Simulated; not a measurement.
# The cost of calculations on Cu2Br

Cu2Br has 3 atoms, and is taken here with a charge of −1 and with spin multiplicity 3, which need not be its ground state. A run at the PBE0-D4/def2-TZVPD level (153 basis functions) finished in 6.0 s, on 4 threads of an Arm Neoverse V2.

Neighbour distances: Cu–Br 2.40 Å, Cu–Cu 2.38 Å. Single points, run with an electronic-structure code. Settings: def2-TZVPD (153 functions); unrestricted; no search from other starts. Each run used 4 threads of an Arm Neoverse V2.

| Method | Energy (hartree) | Wall time | Notes |
| --- | --- | --- | --- |
| PBE-D4 | −5854.43134 | 3.5 s | started from an earlier run |
| r²SCAN-D4 | −5855.25803 | 11 s | started from an earlier run |
| PBE0-D4 | −5854.50505 | 6.0 s |  |

No ratio to PBE-D4 is drawn for r²SCAN-D4 or PBE0-D4, because of different settings or a start from an earlier run. The highest filled level lies above zero in at least one run, where the extra charge is then held only by the finite basis.

The PBE0-D4 run was launched with `dft run in.yaml --threads 4 --pin off --events-out ev --progress --plain --max-ram 3916MiB`.

Times are wall-clock times, each measured once on a host shared with other jobs, which makes it rough. The times of the program are those of a development build of December 2026. Results belong to these settings; their convergence is not shown here.
